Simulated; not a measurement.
# How long does CCSD(T) take for CH7AlN?

CH7AlN has 10 atoms, and is taken here with a charge of +1 and with spin multiplicity 1. A run at the CCSD(T)/def2-TZVPP level (202 basis functions) finished in 24 s, on 2 threads of an Intel Xeon at 2.3 GHz. Every run below took under a minute.

Neighbour distances: Al–N 2.18 Å, N–H 1.02 Å, C–H 1.09 to 1.10 Å. No bond of normal length joins CH4 and AlNH3, which come within 2.71 Å. Single points, run with an electronic-structure code. Settings: def2-TZVPP (202 functions). Each one ran with 2 threads of an Intel Xeon at 2.3 GHz.
- PBE-D4: 1.7 s; energy −339.05366 hartree
- r²SCAN-D4: 2.6 s; energy −339.22449 hartree
- B3LYP-D4: 1.7 s; energy −339.36206 hartree
- PBE0-D4: 1.9 s; energy −339.08837 hartree, HOMO–LUMO gap 5.48 eV
- ωB97M-V: 6.5 s; energy −339.24733 hartree
- CCSD(T) (7 frozen orbitals): 24 s; energy −338.68558 hartree, correlation energy −0.53219 hartree

At the same numerical settings on the same kind of machine, r²SCAN-D4 took about 1.6 times as long as PBE-D4, ωB97M-V about 3.9 times and CCSD(T) about 14 times.

The CCSD(T) run was launched with `dft run in.yaml --threads 2 --pin off --events-out ev --progress --plain --max-ram 4352MiB`.

Each time is the wall time of a single run on a shared host, where other jobs can slow it. The program was a development build of December 2026, and later builds may differ in speed. Unless noted, its times include a search for a lower state from other starts. Results belong to these settings; their convergence is not shown here.
